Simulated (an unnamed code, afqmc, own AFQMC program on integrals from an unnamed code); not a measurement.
# The cost of calculations on CH4Si

CH4Si has 6 atoms, and is taken here as neutral and with spin multiplicity 3, which need not be its ground state.

Neighbour distances: Si–H 1.55 Å, C–H 1.09 Å. No bond of normal length joins CH3 and SiH, which come within 1.36 Å. The geometry need not be a minimum. Single points, computed with the unnamed code.

| Method | Basis | Energy (hartree) | Correlation energy (hartree) | Wall time | Hardware | Notes |
| --- | --- | --- | --- | --- | --- | --- |
| BLYP | cc-pVDZ (52 functions) | −329.81428 | – | 5.0 s | 1 thread, Arm Neoverse V2 | unrestricted |
| PBE | cc-pVDZ (52 functions) | −329.63450 | – | 4.8 s | 1 thread, Arm Neoverse V2 | unrestricted |
| r²SCAN | cc-pVDZ (52 functions) | −329.79004 | – | 11 s | 1 thread, Arm Neoverse V2 | unrestricted |
| HF | cc-pVDZ (52 functions) | −328.98823 | – | 1.7 s | 1 thread, Arm Neoverse V2 | unrestricted |
| B3LYP | cc-pVDZ (52 functions) | −329.86674 | – | 4.2 s | 1 thread, Arm Neoverse V2 | unrestricted |
| PBE0 | cc-pVDZ (52 functions) | −329.66951 | – | 2.4 s | 1 thread, Arm Neoverse V2 | unrestricted |
| ωB97M-V | cc-pVDZ (52 functions) | −329.77805 | – | 9.0 s | 1 thread, Arm Neoverse V2 | unrestricted |
| B2PLYP | cc-pVDZ (52 functions) | −329.66277 | – | 2.7 s | 1 thread, Arm Neoverse V2 | 6 frozen orbitals; unrestricted |
| MP2 | cc-pVDZ (52 functions) | −329.20901 | −0.22589 | 1.5 s | 1 thread, Arm Neoverse V2 | 6 frozen orbitals; restricted open-shell |
| RPA@PBE | cc-pVDZ (52 functions) | −329.39369 | −0.42223 | 5.0 s | 1 thread, Arm Neoverse V2 | 6 frozen orbitals; unrestricted |
| MRCISD+Q(4,4) | cc-pVDZ (52 functions) | −329.25716 | – | 1.7 s | 1 thread, Arm Neoverse V2 | frozen core; restricted open-shell |
| CCSD(T) | cc-pVDZ (52 functions) | −329.25782 | −0.26959 | 3.5 s | 1 thread, Arm Neoverse V2 | 6 frozen orbitals; unrestricted |
| CCSD(T) | def2-QZVPP (247 functions) | −329.34849 | −0.33291 | 20 s | 1 × NVIDIA H100 + 1 thread, AMD EPYC 7R13 (Zen 3) | 6 frozen orbitals; unrestricted |
| CCSDT | 6-31G* (42 functions) | −329.19797 | −0.23739 | 97 s | 1 thread, Arm Neoverse V2 | 6 frozen orbitals; restricted open-shell; also forces |
| CCSDT(Q) | cc-pVDZ (52 functions) | −329.25932 | −0.27109 | 44 s | 1 thread, Arm Neoverse V2 | 6 frozen orbitals; unrestricted |

No ratio to PBE/cc-pVDZ is drawn for the higher levels, because of different hardware or settings or searches for a lower state. CCSDT(Q)/cc-pVDZ lies 1.50 millihartree below CCSD(T)/cc-pVDZ.

The geometry is the same as above. Single point, computed with afqmc (an in-house AFQMC program). Settings: cc-pVTZ (120 functions); unrestricted; 12 correlated electrons; integrals made beforehand; AFQMC/CISD (phaseless, with the CISD trial state; statistical error 0.20 millihartree). Result: energy −329.32962 hartree.

The AFQMC/CISD/cc-pVTZ run was launched with `afqmc ham --method phaseless --trial cisd --walkers 600 --populations 10 --least-time 60 --time-step 0.005 --steps-per-block 50 --equilibration-blocks 28 --max-blocks 4000 --target-error 0.00021 --factor-cut 1e-05 --start spin_pure --seed 5148 --release-times 0.24,0.51,0.99,1.62,2.4 --release-step 0.03 --release-every 3 --taylor-order 6`.

Each time is the wall time of a single run on a host shared with other jobs, which makes it rough. Other jobs may have used the GPU too. The unnamed code was a development build of December 2026, and later builds may differ in speed. Unless noted, its times include a search for a lower state from other starts. Results belong to these settings; their convergence is not shown here.
